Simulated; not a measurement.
# The cost of calculations on C12H16Hf

C12H16Hf has 29 atoms, and is taken here with a charge of +1 and with spin multiplicity 2. A run at the B3LYP-D4/def2-SVP level (280 basis functions) finished in 2.5 min, on 4 threads of an Arm Neoverse V2, building on an earlier run.

Neighbour distances: Hf–C 2.26 to 2.58 Å, C–C 1.42 to 1.43 Å, C–H 1.10 to 1.11 Å. Single points, computed with an electronic-structure code. Settings: def2-SVP (280 functions); unrestricted; no search from other starts; core potential. Each one ran with 4 threads of an Arm Neoverse V2.

| Method | Energy (hartree) | Wall time | Notes |
| --- | --- | --- | --- |
| PBE-D4 | −513.76652 | 46 s | started from an earlier run |
| B3LYP-D4 | −514.38651 | 2.5 min | started from an earlier run |
| PBE0-D4 | −513.78509 | 2.9 min |  |

No ratio to PBE-D4 is drawn for B3LYP-D4 or PBE0-D4, because of different settings or a start from an earlier run.

The B3LYP-D4 run was launched with `dft run in.yaml --threads 4 --pin off --events-out ev --progress --plain --max-ram 6963MiB`.

Each time is the wall time of a single run on a host shared with other jobs, which makes it rough. The times of the program are those of a development build of December 2026. Results belong to these settings; their convergence is not shown here.
